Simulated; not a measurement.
Timings for CH6OSiSn: BLYP, CCSD(T) and more

CH6OSiSn (SMILES [SnH3][SiH]1CO1) has 10 atoms, and is taken here as neutral and with spin multiplicity 1. A run at the CCSD(T)/def2-TZVPP level (238 basis functions) needed 81 s, on 4 threads of an Intel Xeon Platinum 8488C (Sapphire Rapids).

Neighbour distances include: Sn–Si 2.55 Å, Si–O 1.67 Å, Si–C 1.82 Å, C–O 1.46 Å. Single points, computed with an electronic-structure code. Settings: core potential. Each run used 4 threads of an Intel Xeon Platinum 8488C (Sapphire Rapids).

Method        Basis                       Energy (hartree)  Correlation energy (hartree)  HOMO–LUMO gap (eV)  Dipole (D)  Wall time  Notes
BLYP-D4       def2-TZVPP (238 functions)  −620.67119        –                             4.50                –           1.4 s
revPBE-D4     def2-TZVPP (238 functions)  −620.72304        –                             4.53                –           1.4 s
B97M-V        def2-TZVPP (238 functions)  −620.66169        –                             4.89                –           5.0 s
r²SCAN-D4     def2-TZVPP (238 functions)  −620.74579        –                             4.93                1.58        3.0 s      also forces
CAM-B3LYP-D4  def2-TZVPP (238 functions)  −620.69729        –                             8.80                –           2.5 s
HSE06-D4      def2-TZVPP (238 functions)  −620.49540        –                             5.71                –           2.4 s
PBE0-D4       def2-TZVPP (238 functions)  −620.51017        –                             6.48                –           2.1 s
PBE-QIDH      def2-TZVPP (238 functions)  −620.20372        –                             –                   –           3.9 s      11 frozen orbitals
MP2           def2-QZVPP (446 functions)  −619.64781        −1.11087                      –                   –           13 s       11 frozen orbitals
RPA@PBE       def2-TZVPP (238 functions)  −619.82570        −1.36876                      –                   –           4.3 s      11 frozen orbitals
CCSD(T)       def2-TZVPP (238 functions)  −619.44355        −0.92312                      –                   –           81 s       11 frozen orbitals

With matching settings and hardware, PBE-QIDH/def2-TZVPP took about 2.7 times as long as BLYP-D4/def2-TZVPP, RPA@PBE/def2-TZVPP about 3.0 times and CCSD(T)/def2-TZVPP about 56 times. No ratio to BLYP-D4/def2-TZVPP is drawn for r²SCAN-D4/def2-TZVPP or MP2/def2-QZVPP, since the runs differ in settings.

Times are wall-clock times, each measured once on a shared host, where other jobs can slow it. The program was a development build of December 2026, and later builds may differ in speed. Unless noted, its times include a search for a lower state from other starts. The results hold for the settings shown, and need not be converged.
